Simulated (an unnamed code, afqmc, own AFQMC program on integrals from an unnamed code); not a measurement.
The cost of calculations on LiP

LiP has 2 atoms, and is taken here as neutral and with spin multiplicity 5, which need not be its ground state. A run at the CCSDT(Q)/aug-cc-pVDZ level (50 basis functions) took 10 s in the unnamed code, on 1 thread of an Arm Neoverse V2.

Neighbour distances: Li–P 2.45 Å. Single points, computed with the unnamed code. Settings: unrestricted.

Method    Basis                        Energy (hartree)  Correlation energy (hartree)  Wall time  Hardware                                           Notes
PBE       aug-cc-pVDZ (50 functions)   −348.54538        –                             1.1 s      1 thread, Arm Neoverse V2
r²SCAN    aug-cc-pVDZ (50 functions)   −348.69842        –                             2.6 s      1 thread, Arm Neoverse V2
B3LYP     aug-cc-pVDZ (50 functions)   −348.75182        –                             1.2 s      1 thread, Arm Neoverse V2
PBE0      aug-cc-pVDZ (50 functions)   −348.58338        –                             1.2 s      1 thread, Arm Neoverse V2
ωB97M-V   aug-cc-pVDZ (50 functions)   −348.69336        –                             6.5 s      1 thread, Arm Neoverse V2
B2PLYP    aug-cc-pVDZ (50 functions)   −348.58803        –                             1.8 s      1 thread, Arm Neoverse V2                          6 frozen orbitals
CCSD(T)   def2-TZVPPD (70 functions)   −348.23174        −0.10919                      4.5 s      1 × NVIDIA H100 + 1 thread, AMD EPYC 7R13 (Zen 3)  6 frozen orbitals
CCSD(T)   def2-QZVPPD (111 functions)  −348.24650        −0.11408                      6.5 s      1 × NVIDIA H100 + 1 thread, AMD EPYC 7R13 (Zen 3)  6 frozen orbitals
CCSDT(Q)  aug-cc-pVDZ (50 functions)   −348.21210        −0.09097                      10 s       1 thread, Arm Neoverse V2                          6 frozen orbitals

No ratio to PBE/aug-cc-pVDZ is drawn for the higher levels, because of different hardware or settings or searches for a lower state.

The geometry is the same as above. Single point, computed with afqmc (an in-house AFQMC program). Settings: aug-cc-pVDZ (50 functions); unrestricted; 6 correlated electrons; integrals made beforehand. AFQMC/HF (phaseless, with the HF trial state; statistical error 1.41 millihartree) result: energy −348.21427 hartree.

The CCSDT(Q)/aug-cc-pVDZ run was launched with:
    dft run in.yaml --threads 1 --pin off --events-out ev --progress --plain --max-ram 1382MiB

Times are wall-clock times, each measured once on a host shared with other jobs, which makes it rough. Other jobs may have used the GPU too. The unnamed code was a development build of December 2026, and later builds may differ in speed. Unless noted, its times include a search for a lower state from other starts. Results belong to these settings; their convergence is not shown here.
